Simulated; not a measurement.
# GeSeO2F2 at 8 levels of theory: results, times and hardware

GeSeO2F2 (SMILES O=[Se]=O.[F][Ge][F]) has 6 atoms, and is taken here as neutral and with spin multiplicity 1. A run at the CCSD(T)/6-31G* level (130 basis functions) took 78 s, on 1 thread of an Intel Xeon at 2.7 GHz. Every run below took under five minutes.

Neighbour distances: Se–O 1.57 Å, Ge–F 1.74 Å. No bond of normal length joins SeO2 and GeF2, which come within 3.62 Å. Single points, computed with an electronic-structure code. Settings: 6-31G* (130 functions). Each run used 1 thread of an Intel Xeon at 2.7 GHz.

| Method | Energy (hartree) | Correlation energy (hartree) | Wall time | Notes |
| --- | --- | --- | --- | --- |
| PBE | −4827.11201 | – | 2.8 s |  |
| B97M-V | −4827.14569 | – | 13 s |  |
| HF | −4823.16775 | – | 7.2 s |  |
| B3LYP-D4 | −4828.18059 | – | 6.9 s |  |
| ωB97M-V | −4827.76668 | – | 21 s |  |
| MP2 | −4824.43550 | −1.26774 | 6.6 s | 22 frozen orbitals |
| RPA@PBE | −4824.83212 | −1.77281 | 13 s | 22 frozen orbitals |
| CCSD(T) | −4824.44199 | −1.27424 | 78 s | 22 frozen orbitals |

On like hardware and at like settings, ωB97M-V took about 7.4 times as long as PBE, and MP2 about 2.3 times. No ratio to PBE is drawn for the other higher levels, because of different settings or searches for a lower state. MP2 gives 99 % of the correlation energy of CCSD(T).

The CCSD(T) run was launched with `dft run input.yaml --threads 1 --pin off --max-ram 2610MiB --events-out events.jsonl --progress --plain --runs-dir runs`.

Times are wall-clock times, each measured once on a shared host, where other jobs can slow it. The program was a development build of December 2026, and later builds may differ in speed. Unless noted, its times include a search for a lower state from other starts. Results belong to these settings; their convergence is not shown here.
